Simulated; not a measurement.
TiH2O2Br2: results and run times by method

TiH2O2Br2 has 7 atoms, and is taken here with a charge of −1 and with spin multiplicity 2. A run at the PBE-QIDH/cc-pVTZ level (242 basis functions) took 62 s, on 8 threads of an Arm Neoverse V2. Every run below took under five minutes.

Neighbour distances: Ti–Br 2.35 Å, Ti–O 1.74 to 1.75 Å, O–H 0.96 Å. Single point, run with an electronic-structure code. Settings: def2-TZVPD (260 functions); unrestricted; no search from other starts. PBE0 took 29 s on 2 threads of an Arm Neoverse V2. Result: energy −6148.84389 hartree.

Another geometry was used too. Neighbour distances: Ti–Br 2.36 Å, Ti–O 1.76 to 1.77 Å, O–H 0.96 Å. Single point with forces, run with an electronic-structure code. Settings: cc-pVTZ (242 functions); unrestricted. PBE-QIDH (25 frozen orbitals) took 62 s on 8 threads of an Arm Neoverse V2. Result: energy −6148.17076 hartree.

The PBE-QIDH/cc-pVTZ run was launched with:
    dft run in.yaml --threads 8 --pin off --events-out ev --progress --plain --max-ram 18278MiB

Times are wall-clock times, each measured once on a host shared with other jobs, which makes it rough. The program was a development build of December 2026, and later builds may differ in speed. Unless noted, its times include a search for a lower state from other starts. The results hold for the settings shown, and need not be converged.
